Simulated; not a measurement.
# Timings for BP: PBEsol, HSE06 and more

The system is a periodic cell of composition BP. A run at the HSE06 level (24 atoms, 1×1×1 shifted k mesh) needed 12 s, on one NVIDIA H100 GPU and 2 threads of an AMD EPYC 7R13 (Zen 3).

Cell: 24 atoms, space group F-43m, edges of 6.393, 6.393 and 9.589 Å, angles of 60°, 11.54 Å³ per atom. Single points with forces, populations and analysis of states, computed with an electronic-structure code. Settings: a 1×1×1 shifted k mesh; no spin polarisation; symmetry off.
- PBEsol (plane waves to 420 eV with PAW; also stress): 2.9 s on 2 threads of an AMD EPYC 7R13 (Zen 3); gap 1.68 eV, largest force 0.325 eV/Å
- r²SCAN (plane waves to 500 eV with PAW): 9.0 s on 2 threads of an AMD EPYC 7R13 (Zen 3); gap 2.04 eV, largest force 0.337 eV/Å
- HSE06 (plane waves to 420 eV with PAW): 12 s on one NVIDIA H100 GPU and 2 threads of an AMD EPYC 7R13 (Zen 3); largest force 0.339 eV/Å

No ratio to PBEsol is drawn for r²SCAN or HSE06, since the runs differ in hardware or settings. At one k point in this cell, the results of HSE06 may be off.

The HSE06 run was launched with `dft run in.yaml --threads 2 --pin off --max-ram 20900MiB --runs-dir r --events-out ev --progress --plain --backend cuda --devices 0, --max-vram 18GiB`.

Times are wall-clock times, each measured once on a shared host, where other jobs can slow it. Other jobs may have used the GPU too. The program was a development build of December 2026, and later builds may differ in speed. Gaps are read on the k mesh, which can miss the band edges. The 1×1×1 mesh is coarse, and a denser one would cost more. Results belong to these settings; their convergence is not shown here.
